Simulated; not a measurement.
# AlHO2 at 2 levels of theory: results, times and hardware

The system is a crystal of composition AlHO2. A relaxation of cell and atoms at the r²SCAN level (16 atoms, 2×6×4 k mesh) needed 74 s, on 1 thread of a virtual AMD Turin (Zen 5). Every run below took under five minutes.

Starting cell: 16 atoms, space group Pnma, edges of 9.390, 2.833 and 4.374 Å, angles of 90°, 7.27 Å³ per atom. Relaxations of cell and atoms, computed with an electronic-structure code. Settings: a 2×6×4 k mesh; no spin polarisation.

| Method | Basis | Relaxed volume (Å³/atom) | Gap (eV) | Wall time | Hardware |
| --- | --- | --- | --- | --- | --- |
| PBE | PAW, 420 eV | 7.59 | 5.53 | 1.7 min | 1 thread, Arm Neoverse V1 |
| r²SCAN | PAW, 500 eV | 7.36 | 6.59 | 74 s | 1 thread, virtual AMD Turin (Zen 5) |

No cost ratio is given, since the runs differ in hardware and settings.

The r²SCAN run was launched with `dft run input.yaml --threads 1 --pin off --max-ram 3072MiB --backend cpu --events-out ev --progress --plain --runs-dir out`.

Each time is the wall time of a single run on a host shared with other jobs, which makes it rough. The program was a development build of December 2026, and later builds may differ in speed. Gaps are read on the k mesh, which can miss the band edges. Results belong to these settings; their convergence is not shown here.
